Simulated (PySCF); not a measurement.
# C4H5F3O2: results and run times by method

C4H5F3O2 (SMILES FC(F)(F)C1COCO1) has 14 atoms, and is taken here as neutral and with spin multiplicity 1. An NMR calculation at the PBE0/pcSseg-1 level (178 basis functions) needed 27 s in PySCF, on 1 thread of an Intel Xeon Platinum 8488C (Sapphire Rapids). Every run below took under a minute.

Neighbour distances: C–F 1.33 to 1.34 Å, C–O 1.39 to 1.41 Å, C–C 1.53 to 1.55 Å, C–H 1.09 to 1.11 Å. NMR calculations with field gradients, run with PySCF 2.14.0 (with in-house routines). Settings: pcSseg-1 (178 functions); density fitting.

| Method | Mean C shielding (ppm) | Mean H shielding (ppm) | HOMO–LUMO gap (eV) | Wall time | Hardware | Notes |
| --- | --- | --- | --- | --- | --- | --- |
| LDA | 80.5 | 26.32 | 6.73 | 40 s | 1 thread, Arm Neoverse N1 |  |
| OLYP | 86.8 | 26.93 | 6.67 | 57 s | 1 thread, Arm Neoverse N1 | also fields on a grid |
| PBE0 | 91.1 | 27.00 | 9.38 | 27 s | 1 thread, Intel Xeon Platinum 8488C (Sapphire Rapids) | also fields on a grid |

No ratio to LDA is drawn for PBE0, since the runs differ in hardware and settings.

Each time is the wall time of a single run on a host shared with other jobs, which makes it rough. The results hold for the settings shown, and need not be converged.
